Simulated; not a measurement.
# The cost of calculations on SiN2H4F2

SiN2H4F2 (SMILES N[Si](N)(F)F) has 9 atoms, and is taken here as neutral and with spin multiplicity 3, which need not be its ground state. A run at the PBE0/def2-TZVPD level (233 basis functions) took 2.3 min, on 1 thread of an AMD EPYC (Zen 3). Every run below took under five minutes.

Neighbour distances: Si–F 1.62 Å, Si–N 1.69 Å, N–H 1.01 Å. Single point, computed with an electronic-structure code. Settings: def2-TZVPD (233 functions); unrestricted. PBE0 took 2.3 min on 1 thread of an AMD EPYC (Zen 3). Result: energy −600.78556 hartree.

Another geometry was used too. Neighbour distances: Si–F 1.60 Å, Si–N 1.70 to 1.71 Å, N–H 1.00 to 1.01 Å. Single point, run with an electronic-structure code. Settings: def2-SVP (94 functions); unrestricted; no search from other starts. r²SCAN-D4 took 15 s on 1 thread of an AMD EPYC (Zen 3). Result: energy −600.53082 hartree.

The PBE0/def2-TZVPD run was launched with `dft run input.yaml --threads 1 --pin off --max-ram 2610MiB --events-out events.jsonl --progress --plain --runs-dir runs`.

Times are wall-clock times, each measured once on a host shared with other jobs, which makes it rough. The program was a development build of December 2026, and later builds may differ in speed. Unless noted, its times include a search for a lower state from other starts. Results belong to these settings; their convergence is not shown here.
